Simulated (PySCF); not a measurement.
# C3H6Si: results and run times by method

C3H6Si (SMILES C=C[C][SiH3]) has 10 atoms, and is taken here as neutral and with spin multiplicity 3, which need not be its ground state. A run at the B3LYP/6-311++G(2d,2p) level (176 basis functions) needed 1.8 min in PySCF, on 1 thread of an Arm Neoverse V1. Every run below took under five minutes.

Neighbour distances: Si–C 1.82 Å, C–C 1.35 to 1.37 Å, Si–H 1.47 Å, C–H 1.07 to 1.09 Å. Single points, computed with PySCF 2.14.0. Settings: unrestricted. Each one ran with 1 thread of an Arm Neoverse V1.

| Method | Basis | Energy (hartree) | Dipole (D) | Wall time |
| --- | --- | --- | --- | --- |
| r²SCAN | def2-SVPD (132 functions) | −407.01341 | 0.72 | 2.2 min |
| B3LYP | 6-311++G(2d,2p) (176 functions) | −407.35744 | 0.70 | 1.8 min |

No ratio is drawn from the two times, since the runs differ in settings.

The B3LYP/6-311++G(2d,2p) run was launched with `OMP_NUM_THREADS=1 python input.py`.

Times are wall-clock times, each measured once on a host shared with other jobs, which makes it rough. The results hold for the settings shown, and need not be converged.
